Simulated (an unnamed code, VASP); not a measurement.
BeAg2GeTe4 at 2 levels of theory: results, times and hardware

The system is a crystal of composition BeAg2GeTe4. A relaxation of cell and atoms at the r²SCAN+rVV10 level (8 atoms, 6×6×6 k mesh) needed 3.2 min in the unnamed code, on 4 threads of an Arm Neoverse V1.

Starting cell: 8 atoms, space group I-42m, edges of 7.644 Å, angles of 134.5°, 134.5° and 66.4°, 28.00 Å³ per atom. Relaxation of cell and atoms, run with the unnamed code. Further output: fields on a grid. Settings: plane waves to 500 eV with PAW; a 6×6×6 k mesh; no spin polarisation. r²SCAN+rVV10 took 3.2 min on 4 threads of an Arm Neoverse V1. Result: relaxed volume 28.37 Å³/atom, no gap.

The cell is the same as at the start above. Single point with forces and stress, computed with VASP 6.6.1. Settings: plane waves to 600 eV with PAW (Ag, Be, Ge_d, Te); a 6×6×6 k mesh; no spin polarisation; PBEsol. Result: no gap, pressure 0.0 GPa, largest force 0.030 eV/Å.

The r²SCAN+rVV10 run was launched with:
    dft run input.yaml --threads 4 --pin off --max-ram 4608MiB --backend cpu --events-out ev --progress --plain --runs-dir out

Times are wall-clock times, each measured once on a shared host, where other jobs can slow it. The times of the unnamed code are those of a development build of December 2026. The results hold for the settings shown, and need not be converged.
